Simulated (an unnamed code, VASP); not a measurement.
# What PBE and r²SCAN cost for AgCdF3

The system is a crystal of composition AgCdF3. A run at the r²SCAN level (5 atoms, 5×5×5 shifted k mesh) needed 34 s in VASP, with 1 MPI rank on an Intel Xeon 6975P-C (Granite Rapids).

Starting cell: 10 atoms, space group I4/mcm, edges of 5.763 Å, angles of 118.3°, 118.3° and 93°, 13.87 Å³ per atom. Relaxation of cell and atoms, run with the unnamed code. Settings: plane waves to 420 eV with PAW; a 3×3×3 k mesh; no spin polarisation; PBE. Result: relaxed volume 16.96 Å³/atom, gap 1.01 eV.

Another cell: 5 atoms, space group Pm-3m, edges of 4.081 Å, angles of 90°, 13.59 Å³ per atom. Single point, computed with VASP 6.6.1. Settings: plane waves to 520 eV with PAW (Ag, Cd, F); a 5×5×5 shifted k mesh; no spin polarisation. r²SCAN took 34 s with 1 MPI rank on an Intel Xeon 6975P-C (Granite Rapids). Result: gap 1.05 eV, pressure 21.6 GPa.

The time of r²SCAN includes a first step with PBE, which took 7.4 s.

Each step of the r²SCAN run was launched with `mpirun -np 1 vasp_std > vasp.out`.

Times are wall-clock times, each measured once on a host shared with other jobs, which makes it rough. Gaps are read on the k mesh, which can miss the band edges. The results hold for the settings shown, and need not be converged.
